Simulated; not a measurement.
# Ga13Al3N16 at 2 levels of theory: results, times and hardware

The system is a periodic cell of composition Ga13Al3N16. A run at the HSE06 level (96 atoms, 1×1×1 k mesh) needed 66 s, on one NVIDIA H100 GPU and 4 threads of an AMD EPYC 7R13 (Zen 3). Every run below took under five minutes.

Cell: 96 atoms, space group P1, edges of 9.505, 10.976 and 10.306 Å, angles of 90°, 11.20 Å³ per atom. Single point with forces, populations and analysis of states, run with an electronic-structure code. Settings: plane waves to 420 eV with PAW; a 1×1×1 k mesh; no spin polarisation. HSE06 took 66 s on one NVIDIA H100 GPU and 4 threads of an AMD EPYC 7R13 (Zen 3). Result: gap 3.63 eV, largest force 0.150 eV/Å.

Starting cell: 96 atoms, space group P1, edges of 9.509, 10.980 and 10.294 Å, angles of 90°, 11.20 Å³ per atom. Relaxation of the atoms and part of the cell, computed with an electronic-structure code. Further output: populations and fields on a grid. Settings: plane waves to 420 eV with PAW; a 1×1×1 shifted k mesh; no spin polarisation; symmetry off. PBEsol took 10 s on one NVIDIA H100 GPU and 4 threads of an AMD EPYC 7R13 (Zen 3). Result: relaxed volume 11.20 Å³/atom, gap 3.30 eV.

The HSE06 run was launched with `dft run in.yaml --threads 4 --pin off --max-ram 42750MiB --runs-dir r --events-out ev --progress --plain --backend cuda --devices 0, --max-vram 37GiB`.

Times are wall-clock times, each measured once on a shared host, where other jobs can slow it. Other jobs may have used the GPU too. The program was a development build of December 2026, and later builds may differ in speed. Gaps are read on the k mesh, which can miss the band edges. The results hold for the settings shown, and need not be converged.
